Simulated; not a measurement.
# K4I4: results and run times by method

K4I4 has 8 atoms, and is taken here as neutral and with spin multiplicity 1. A run at the RPA@PBE/def2-TZVP level (332 basis functions) needed 30 s, on 4 threads of an Intel Xeon Platinum 8259CL (Cascade Lake), building on an earlier run.

Neighbour distances: K–I 3.25 to 3.48 Å, K–K 4.43 to 4.73 Å. Single points, run with an electronic-structure code. Settings: def2-TZVP (332 functions); no search from other starts; core potential; started from an earlier run. Hardware for each run: 4 threads of an Intel Xeon Platinum 8259CL (Cascade Lake).

| Method | Energy (hartree) | Correlation energy (hartree) | HOMO–LUMO gap (eV) | Dipole (D) | Wall time | Notes |
| --- | --- | --- | --- | --- | --- | --- |
| BLYP-D4 | −3590.78120 | – | 3.29 | – | 7.5 s |  |
| PBE-D4 | −3590.08672 | – | 3.49 | 0.05 | 9.0 s | also forces |
| r²SCAN-D4 | −3591.34538 | – | 4.37 | – | 14 s |  |
| BHLYP-D4 | −3590.89940 | – | 6.26 | – | 25 s |  |
| PBE0-D4 | −3590.39746 | – | 5.06 | – | 21 s |  |
| r²SCANh-D4 | −3591.31105 | – | 4.87 | – | 31 s |  |
| MP2 | −3586.43429 | −2.65275 | – | – | 22 s | 36 frozen orbitals |
| RPA@PBE | −3587.18513 | −3.45769 | – | – | 30 s | 36 frozen orbitals |

No ratio to PBE-D4 is drawn for the higher levels, since the runs differ in settings.

The RPA@PBE run was launched with `dft run in.yaml --threads 4 --pin off --events-out ev --progress --plain --max-ram 4787MiB`.

Each time is the wall time of a single run on a host shared with other jobs, which makes it rough. The times of the program are those of a development build of December 2026. The results hold for the settings shown, and need not be converged.
